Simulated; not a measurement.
How long does CCSD(T) take for Hf2F8?

Hf2F8 has 10 atoms, and is taken here as neutral and with spin multiplicity 1. A run at the CCSD(T)/def2-SVP level (168 basis functions) took 32 s, on 8 threads of an Intel Xeon 6975P-C (Granite Rapids). Every run below took under a minute.

Neighbour distances: Hf–Hf 3.54 Å, Hf–F 1.90 to 2.18 Å. Single points, run with an electronic-structure code. Settings: core potential. Each one ran with 8 threads of an Intel Xeon 6975P-C (Granite Rapids).

Method     Basis                     Energy (hartree)  Wall time  Notes
LDA        def2-TZVPP                −890.63562        1.6 s      also forces
PBE-D4     def2-TZVPP                −895.20410        2.1 s      also forces
B97M-V     def2-TZVPP                −895.63701        5.7 s      also forces
r²SCAN-D4  def2-TZVPP                −895.64390        3.4 s      also forces
B3LYP-D4   def2-TZVPP                −895.95042        4.2 s      also forces
PBE0-D4    def2-TZVPP                −895.11693        4.2 s      also forces
ωB97M-V    def2-TZVPP                −895.57386        8.5 s      also forces
B2PLYP     def2-TZVPP                −895.29954        5.4 s
MP2        def2-TZVPP                −894.24040        4.3 s
CCSD(T)    def2-SVP (168 functions)  −892.53170        32 s

With matching settings and hardware, r²SCAN-D4/def2-TZVPP took about 1.6 times as long as PBE-D4/def2-TZVPP, and ωB97M-V/def2-TZVPP about 4.0 times. No ratio to PBE-D4/def2-TZVPP is drawn for B2PLYP/def2-TZVPP, MP2/def2-TZVPP or CCSD(T)/def2-SVP, since the runs differ in settings.

The CCSD(T)/def2-SVP run was launched with:
    dft run input.yaml --threads 8 --pin off --max-ram 18432MiB --backend cpu --events-out ev --progress --plain --runs-dir out

Each time is the wall time of a single run on a host shared with other jobs, which makes it rough. The program was a development build of December 2026, and later builds may differ in speed. Unless noted, its times include a search for a lower state from other starts. The results hold for the settings shown, and need not be converged.
